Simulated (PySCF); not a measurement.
# Timings for C5H10GeSi: CAM-B3LYP and PBE0

C5H10GeSi (SMILES C=[C](C)[GeH2][C]#C[SiH3]) has 17 atoms, and is taken here as neutral and with spin multiplicity 1. An NMR calculation at the PBE0/pcSseg-1 level (200 basis functions) needed 56 s in PySCF, on 1 thread of an Arm Neoverse N1. Every run below took under five minutes.

Neighbour distances include: Ge–C 1.91 to 1.95 Å, Si–C 1.83 Å, C–C 1.22 to 1.50 Å, Ge–H 1.54 Å. NMR calculations, computed with PySCF 2.14.0 (with in-house routines). Settings: pcSseg-1 (200 functions); density fitting. Each one ran with 1 thread of an Arm Neoverse N1.
- CAM-B3LYP: 82 s; mean C shielding 72.5 ppm, mean H shielding 27.45 ppm, HOMO–LUMO gap 9.61 eV
- PBE0 (continuum solvent, dimethylsulfoxide): 56 s; mean C shielding 75.2 ppm, mean H shielding 27.22 ppm, HOMO–LUMO gap 7.04 eV

No ratio is drawn from the two times, since the runs differ in settings.

Times are wall-clock times, each measured once on a shared host, where other jobs can slow it. The results hold for the settings shown, and need not be converged.
